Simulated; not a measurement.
# Sr3Te2: results and run times by method

Sr3Te2 has 5 atoms, and is taken here as neutral and with spin multiplicity 1. A run at the CCSD(T)/def2-SVP level (121 basis functions) finished in 37 s, on 4 threads of an Arm Neoverse V2, building on an earlier run. Every run below took under a minute.

Neighbour distances: Sr–Te 3.15 Å, Sr–Sr 3.91 to 3.92 Å. Single points, computed with an electronic-structure code. Settings: no search from other starts; core potential; started from an earlier run. Hardware for each run: 4 threads of an Arm Neoverse V2.

| Method | Basis | Energy (hartree) | Correlation energy (hartree) | HOMO–LUMO gap (eV) | Dipole (D) | Wall time | Notes |
| --- | --- | --- | --- | --- | --- | --- | --- |
| PBE-D4 | def2-TZVP (199 functions) | −628.41481 | – | 0.80 | – | 3.5 s |  |
| r²SCAN-D4 | def2-TZVP (199 functions) | −628.66987 | – | 0.87 | 0.03 | 9.0 s | also forces |
| HF | def2-TZVP (199 functions) | −625.30301 | – | 3.19 | – | 4.1 s |  |
| PBE0-D4 | def2-TZVP (199 functions) | −628.43042 | – | 1.51 | – | 6.0 s |  |
| r²SCANh-D4 | def2-TZVP (199 functions) | −628.62478 | – | 1.14 | – | 10 s |  |
| MP2 | def2-TZVP (199 functions) | −626.76308 | −1.46003 | – | – | 4.8 s | 8 frozen orbitals |
| RPA@PBE | def2-TZVP (199 functions) | −627.17910 | −1.92944 | – | – | 10 s | 8 frozen orbitals |
| CCSD(T) | def2-SVP (121 functions) | −625.81262 | −0.55257 | – | – | 37 s | 8 frozen orbitals |

No ratio to PBE-D4/def2-TZVP is drawn for the higher levels, because of different settings or a start from an earlier run.

The CCSD(T)/def2-SVP run was launched with `dft run in.yaml --threads 4 --pin off --events-out ev --progress --plain --max-ram 4787MiB`.

Each time is the wall time of a single run on a host shared with other jobs, which makes it rough. The program was a development build of December 2026, and later builds may differ in speed. The results hold for the settings shown, and need not be converged.
